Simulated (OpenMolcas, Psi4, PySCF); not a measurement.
# What PBE and CCSD(T) cost for AlSiNH6O

AlSiNH6O (SMILES O[SiH2][NH][AlH2]) has 10 atoms, and is taken here as neutral and with spin multiplicity 3, which need not be its ground state. A run at the CCSD(T)/6-31G* level (76 basis functions) took 46 s in Psi4, on 1 thread of an Intel Xeon 6975P-C (Granite Rapids).

Neighbour distances include: Si–O 1.65 Å, Si–N 1.71 Å, Al–N 1.78 Å, Si–H 1.49 Å. Single points, computed with Psi4 1.11. Settings: 6-31G* (76 functions); unrestricted.

| Method | Energy (hartree) | Correlation energy (hartree) | Dipole (D) | Wall time | Hardware | Notes |
| --- | --- | --- | --- | --- | --- | --- |
| PBE | −664.90714 | – | 5.09 | 44 s | 1 thread, Intel Xeon 6975P-C (Granite Rapids) | also forces |
| r²SCAN | −665.22919 | – | 5.32 | 97 s | 1 thread, Intel Xeon 6975P-C (Granite Rapids) |  |
| HF | −663.47890 | – | 0.63 | 4.8 s | 1 thread, Intel Xeon 6975P-C (Granite Rapids) | also forces |
| B3LYP | −665.38863 | – | 5.42 | 36 s | 1 thread, Intel Xeon 6975P-C (Granite Rapids) | also forces |
| HSE06 | −665.00061 | – | 5.67 | 2.2 min | 1 thread, Intel Xeon Platinum 8259CL (Cascade Lake) |  |
| PBE0 | −664.95794 | – | 5.68 | 29 s | 1 thread, Intel Xeon 6975P-C (Granite Rapids) |  |
| B2PLYP | −664.93238 | – | – | 92 s | 1 thread, Intel Xeon Platinum 8259CL (Cascade Lake) | 12 frozen orbitals; density fitting for correlation |
| MP2 | −663.95107 | −0.47217 | – | 4.2 s | 1 thread, Intel Xeon 6975P-C (Granite Rapids) | 12 frozen orbitals |
| MP3 | −663.97792 | −0.49902 | – | 11 s | 1 thread, AMD EPYC 7R43 (Zen 3) | 12 frozen orbitals |
| CCSD | −663.99480 | −0.51590 | – | 31 s | 1 thread, Intel Xeon 6975P-C (Granite Rapids) | 12 frozen orbitals |
| CCSD(T) | −664.00660 | −0.52769 | – | 46 s | 1 thread, Intel Xeon 6975P-C (Granite Rapids) | 12 frozen orbitals |

With matching settings and hardware, CCSD(T) took about 11 times as long as MP2. No ratio to MP2 is drawn for MP3, since the runs differ in hardware. MP2 gives 89 % of the correlation energy of CCSD(T).

The geometry is the same as above. Single points, computed with OpenMolcas 26.06. Settings: 6-31G* (76 functions). Hardware for each run: 1 thread of an AMD EPYC 7R43 (Zen 3).

| Method | Energy (hartree) | Dipole (D) | Notes |
| --- | --- | --- | --- |
| PBE | −664.90714 | 5.09 | unrestricted |
| r²SCAN | −665.22925 | 5.32 | unrestricted |
| HF | −663.52940 | 8.78 | unrestricted |
| B3LYP | −665.38863 | 5.42 | unrestricted |
| CCSD(T) | −664.02040 | – | 12 frozen orbitals; restricted open-shell |

The geometry is the same as above. Single points, run with PySCF 2.14.0. Settings: 6-31G* (76 functions); unrestricted. Each run used 1 thread of an Arm Neoverse V2.

| Method | Energy (hartree) | Dipole (D) | Notes |
| --- | --- | --- | --- |
| B3LYP | −665.38863 | 5.42 |  |
| B2PLYP | −664.93237 | – | 12 frozen orbitals |

The CCSD(T) (Psi4) run was launched with `python job.py`.

Times are wall-clock times, each measured once on a host shared with other jobs, which makes it rough. The results hold for the settings shown, and need not be converged.
